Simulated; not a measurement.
# Timings for H2SO2: BLYP, full CI and more

H2SO2 (SMILES O=[SH2]=O) has 5 atoms, and is taken here as neutral and with spin multiplicity 3, which need not be its ground state. A run at the full CI/STO-3G level (21 basis functions) took 15 s, on 1 thread of an Arm Neoverse V1. Every run below took under a minute.

Neighbour distances: S–O 1.43 Å, S–H 1.40 Å. Single points, run with an electronic-structure code. Settings: STO-3G (21 functions); unrestricted. Hardware for each run: 1 thread of an Arm Neoverse V1.

| Method | Energy (hartree) | Correlation energy (hartree) | Wall time | Notes |
| --- | --- | --- | --- | --- |
| BLYP | −542.62055 | – | 4.8 s |  |
| revPBE | −542.60586 | – | 10 s |  |
| r²SCAN | −542.64243 | – | 21 s |  |
| HF | −541.35784 | – | 1.0 s |  |
| B3LYP | −542.67647 | – | 5.7 s |  |
| PBE0 | −542.41769 | – | 5.7 s |  |
| ωB97M-V | −542.70148 | – | 56 s |  |
| B2PLYP | −542.30290 | – | 6.9 s | 7 frozen orbitals |
| MP2 | −541.44523 | −0.08739 | 1.1 s | 7 frozen orbitals |
| RPA@PBE | −541.59141 | −0.34367 | 17 s | 7 frozen orbitals |
| CCSD(T) | −541.49384 | −0.13599 | 1.5 s | 7 frozen orbitals |
| full CI | −541.50255 | – | 15 s | 7 frozen orbitals |

No ratio to BLYP is drawn for the higher levels, because of different settings or searches for a lower state. MP2 gives 64 % of the correlation energy of CCSD(T). The T1 diagnostic reaches 0.080, so coupled cluster is less dependable here than usual.

The full CI run was launched with `dft run input.yaml --threads 1 --pin off --max-ram 2610MiB --events-out events.jsonl --progress --plain --runs-dir runs`.

Each time is the wall time of a single run on a host shared with other jobs, which makes it rough. The program was a development build of December 2026, and later builds may differ in speed. Unless noted, its times include a search for a lower state from other starts. The results hold for the settings shown, and need not be converged.
